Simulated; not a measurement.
# SiPHF: results and run times by method

SiPHF has 4 atoms, and is taken here with a charge of +1 and with spin multiplicity 1. A run at the CCSDT(Q)/cc-pVDZ level (55 basis functions) took 6.5 s, on one NVIDIA H100 GPU and 2 threads of an AMD EPYC 7R13 (Zen 3). Every run below took under a minute.

Neighbour distances: Si–P 2.08 Å, P–F 1.59 Å, P–H 1.41 Å. Single points, run with an electronic-structure code. Settings: cc-pVDZ (55 functions).

| Method | Energy (hartree) | Correlation energy (hartree) | Wall time | Hardware | Notes |
| --- | --- | --- | --- | --- | --- |
| PBE | −730.51805 | – | 6.0 s | 1 thread, AMD EPYC 7R13 (Zen 3) | unrestricted |
| revPBE | −730.76193 | – | 5.5 s | 1 thread, AMD EPYC 7R13 (Zen 3) | unrestricted |
| r²SCAN | −730.81323 | – | 15 s | 1 thread, AMD EPYC 7R13 (Zen 3) | unrestricted; also forces |
| HF | −729.33779 | – | 5.5 s | 1 thread, AMD EPYC 7R13 (Zen 3) | unrestricted |
| B3LYP | −730.94934 | – | 2.4 s | 1 thread, AMD EPYC 7R13 (Zen 3) | unrestricted |
| PBE0 | −730.56545 | – | 3.0 s | 1 thread, AMD EPYC 7R13 (Zen 3) | unrestricted; also forces |
| ωB97M-V | −730.85619 | – | 8.5 s | 1 thread, AMD EPYC 7R13 (Zen 3) | unrestricted; also forces |
| B2PLYP | −730.58707 | – | 7.0 s | 1 thread, AMD EPYC 7R13 (Zen 3) | 11 frozen orbitals; unrestricted |
| RPA@PBE | −729.91201 | −0.60972 | 7.5 s | 1 thread, AMD EPYC 7R13 (Zen 3) | 11 frozen orbitals; unrestricted |
| CCSD(T) | −729.74840 | −0.41080 | 2.6 s | 1 thread, AMD EPYC 7R13 (Zen 3) | 11 frozen orbitals; also forces |
| CCSDT(Q) | −729.75115 | −0.41355 | 6.5 s | 1 × NVIDIA H100 + 2 threads, AMD EPYC 7R13 (Zen 3) | 11 frozen orbitals |

No ratio to PBE is drawn for the higher levels, because of different hardware or settings or searches for a lower state. ⟨S²⟩ of the unrestricted determinant reaches 0.17, against 0.00 for a pure spin state. CCSDT(Q) lies 2.75 millihartree below CCSD(T).

The CCSDT(Q) run was launched with `dft run in.yaml --threads 2 --pin off --events-out ev --progress --plain --max-ram 24576MiB --backend cuda --devices 0, --max-vram 18GiB`.

Each time is the wall time of a single run on a shared host, where other jobs can slow it. Other jobs may have used the GPU too. The program was a development build of December 2026, and later builds may differ in speed. Unless noted, its times include a search for a lower state from other starts. Results belong to these settings; their convergence is not shown here.
